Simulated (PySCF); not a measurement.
# How long does PBE0 take for C5H10ClNO?

C5H10ClNO (SMILES CNC(=O)CCCCl) has 18 atoms, and is taken here as neutral and with spin multiplicity 1. An NMR calculation at the PBE0/pcSseg-1 level (193 basis functions) finished in 50 s in PySCF, on 1 thread of an Arm Neoverse N1.

Neighbour distances include: C–Cl 1.79 Å, C–O 1.21 Å, C–N 1.35 to 1.44 Å, C–C 1.52 to 1.53 Å. NMR calculations with field gradients, run with PySCF 2.14.0 (with in-house routines). Settings: density fitting. Hardware for each run: 1 thread of an Arm Neoverse N1.

| Method | Basis | Mean C shielding (ppm) | Mean H shielding (ppm) | HOMO–LUMO gap (eV) | Wall time |
| --- | --- | --- | --- | --- | --- |
| BLYP | STO-3G (54 functions) | 181.7 | 30.77 | 5.11 | 17 s |
| PBE0 | pcSseg-1 (193 functions) | 124.5 | 28.71 | 8.20 | 50 s |

No ratio is drawn from the two times, since the runs differ in settings.

Each time is the wall time of a single run on a host shared with other jobs, which makes it rough. The results hold for the settings shown, and need not be converged.
